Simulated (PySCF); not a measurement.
# What BLYP and CAM-B3LYP cost for CH2B2F4O

CH2B2F4O (SMILES FCOB(F)B(F)F) has 10 atoms, and is taken here as neutral and with spin multiplicity 1. An NMR calculation at the CAM-B3LYP/pcSseg-1 level (146 basis functions) finished in 17 s in PySCF, on 1 thread of an Arm Neoverse V1. Every run below took under a minute.

Neighbour distances include: C–F 1.37 Å, C–O 1.38 Å, B–F 1.32 to 1.33 Å, B–O 1.36 Å. NMR calculations, computed with PySCF 2.14.0 (with in-house routines). Settings: pcSseg-1 (146 functions); density fitting. Each one ran with 1 thread of an Arm Neoverse V1.

| Method | Mean C shielding (ppm) | Mean H shielding (ppm) | HOMO–LUMO gap (eV) | Wall time |
| --- | --- | --- | --- | --- |
| BLYP | 67.2 | 25.38 | 6.41 | 17 s |
| KT2 | 78.7 | 25.27 | 6.50 | 18 s |
| CAM-B3LYP | 77.7 | 25.56 | 11.64 | 17 s |
| LC-ωPBE | 84.9 | 25.66 | 14.23 | 21 s |
| WP04 | 67.2 | 25.94 | 8.30 | 13 s |

On like hardware and at like settings, WP04 took about 0.72 times as long as BLYP. A ratio under one can come from fewer iterations or a quieter host.

Times are wall-clock times, each measured once on a host shared with other jobs, which makes it rough. The results hold for the settings shown, and need not be converged.
